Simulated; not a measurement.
# C2H8SeSi2Zn: results and run times by method

C2H8SeSi2Zn has 14 atoms, and is taken here as neutral and with spin multiplicity 1. A run at the CCSD(T)/def2-TZVPP level (370 basis functions) finished in 27 s, on one NVIDIA H100 GPU and 2 threads of an AMD EPYC 7R13 (Zen 3). Every run below took under a minute.

Neighbour distances include: Zn–Se 2.91 Å, Si–Se 2.30 Å, C–Se 1.99 Å, Zn–C 1.94 Å. Single points, computed with an electronic-structure code. Each run used one NVIDIA H100 GPU and 2 threads of an AMD EPYC 7R13 (Zen 3).

| Method | Basis | Energy (hartree) | Correlation energy (hartree) | HOMO–LUMO gap (eV) | Dipole (D) | Wall time | Notes |
| --- | --- | --- | --- | --- | --- | --- | --- |
| LDA | def2-TZVPP (370 functions) | −4831.63532 | – | 3.36 | – | 4.6 s |  |
| BLYP-D4 | def2-TZVPP (370 functions) | −4841.11814 | – | 3.38 | – | 4.9 s |  |
| B97M-V | def2-TZVPP (370 functions) | −4840.08864 | – | 3.76 | – | 8.5 s |  |
| r²SCAN-D4 | def2-TZVPP (370 functions) | −4840.90770 | – | 3.84 | 2.17 | 7.0 s | also forces |
| CAM-B3LYP-D4 | def2-TZVPP (370 functions) | −4841.23169 | – | 7.27 | – | 4.4 s |  |
| HSE06-D4 | def2-TZVPP (370 functions) | −4840.15029 | – | 4.44 | – | 6.0 s |  |
| PBE0-D4 | def2-TZVPP (370 functions) | −4840.16794 | – | 5.20 | – | 6.0 s |  |
| B2PLYP | def2-TZVPP (370 functions) | −4840.04373 | – | – | – | 4.8 s | 30 frozen orbitals |
| MP2 | def2-QZVPP (683 functions) | −4837.82657 | −1.76368 | – | – | 13 s | 30 frozen orbitals |
| RPA@PBE | def2-TZVPP (370 functions) | −4837.95112 | −2.10892 | – | – | 3.7 s | 30 frozen orbitals |
| CCSD(T) | def2-TZVPP (370 functions) | −4837.39738 | −1.44385 | – | – | 27 s | 30 frozen orbitals |

No ratio to LDA/def2-TZVPP is drawn for the higher levels, because of different settings or a GPU on a shared host.

The CCSD(T)/def2-TZVPP run was launched with `dft run in.yaml --threads 2 --pin off --events-out ev --progress --plain --max-ram 22528MiB --backend cuda --devices 0, --max-vram 18GiB`.

Times are wall-clock times, each measured once on a host shared with other jobs, which makes it rough. Other jobs may have used the GPU too. The times of the program are those of a development build of December 2026. Unless noted, its times include a search for a lower state from other starts. The results hold for the settings shown, and need not be converged.
